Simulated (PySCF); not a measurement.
# Timings for C2H4O3S: BLYP, B3LYP and more

C2H4O3S has 10 atoms, and is taken here with a charge of +1 and with spin multiplicity 2. A run at the B3LYP-D3(BJ)/ma-def2-TZVP level (240 basis functions) finished in 92 s in PySCF, on 1 thread of an AMD EPYC 7B13 (Zen 3).

Neighbour distances: S–O 1.46 to 1.67 Å, C–O 1.42 Å, C–C 1.52 Å, C–H 1.10 Å. Single points, computed with PySCF 2.14.0 (with in-house routines). Settings: ma-def2-TZVP (240 functions); unrestricted; density fitting. Each run used 1 thread of an AMD EPYC 7B13 (Zen 3).

| Method | Energy (hartree) | Wall time |
| --- | --- | --- |
| BLYP-D3(BJ) | −702.18384 | 1.9 min |
| B3LYP-D3(BJ) | −702.23626 | 92 s |
| PBE0-D3(BJ) | −701.74760 | 84 s |

At the same numerical settings on the same kind of machine, PBE0-D3(BJ) took about 0.73 times as long as BLYP-D3(BJ). A ratio under one can come from fewer iterations or a quieter host.

Times are wall-clock times, each measured once on a shared host, where other jobs can slow it. The results hold for the settings shown, and need not be converged.
